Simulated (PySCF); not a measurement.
What PBE and PBE0 cost for C6H13BNP

C6H13BNP (SMILES CC[PH+]([BH2-]C#N)C1CC1) has 22 atoms, and is taken here as neutral and with spin multiplicity 1. An NMR calculation at the PBE0/pcSseg-1 level (225 basis functions) finished in 45 s in PySCF, on 1 thread of an Arm Neoverse V1. Every run below took under five minutes.

Neighbour distances include: C–P 1.80 to 1.82 Å, B–P 1.93 Å, C–N 1.16 Å, C–C 1.49 to 1.52 Å. NMR calculations, computed with PySCF 2.14.0 (with in-house routines). Settings: pcSseg-1 (225 functions); density fitting. Each one ran with 1 thread of an Arm Neoverse V1.

Method  Mean C shielding (ppm)  Mean H shielding (ppm)  HOMO–LUMO gap (eV)  Wall time  Notes
PBE     149.9                   29.73                   6.04                61 s
PBE0    154.0                   29.78                   8.67                45 s       continuum solvent, chloroform

No cost ratio is given, since the runs differ in settings.

Times are wall-clock times, each measured once on a shared host, where other jobs can slow it. Results belong to these settings; their convergence is not shown here.
